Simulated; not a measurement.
# Timings for CH6B2N: HF and r²SCAN

CH6B2N (SMILES BC=[NH+]B) has 10 atoms, and is taken here with a charge of +1 and with spin multiplicity 1. A run at the r²SCAN-D4/def2-SVP level (86 basis functions) finished in 0.66 s, on 2 threads of an Intel Xeon 6975P-C (Granite Rapids). Every run below took under ten seconds.

Neighbour distances include: C–N 1.30 Å, B–N 1.46 Å, B–C 1.52 Å, N–H 1.02 Å. Single points, computed with an electronic-structure code. Hardware for each run: 2 threads of an Intel Xeon 6975P-C (Granite Rapids).

| Method | Basis | Energy (hartree) | HOMO–LUMO gap (eV) | Wall time | Notes |
| --- | --- | --- | --- | --- | --- |
| r²SCAN-D4 | def2-SVP (86 functions) | −145.64836 | 4.80 | 0.66 s | no search from other starts |
| HF | STO-3G (26 functions) | −143.17749 | – | 0.08 s |  |

No cost ratio is given, since the runs differ in settings.

The r²SCAN-D4/def2-SVP run was launched with `dft run input.yaml --threads 2 --pin off --max-ram 4350MiB --events-out events.jsonl --progress --plain --runs-dir runs`.

Each time is the wall time of a single run on a host shared with other jobs, which makes it rough. The times of the program are those of a development build of December 2026. Unless noted, its times include a search for a lower state from other starts. The results hold for the settings shown, and need not be converged.
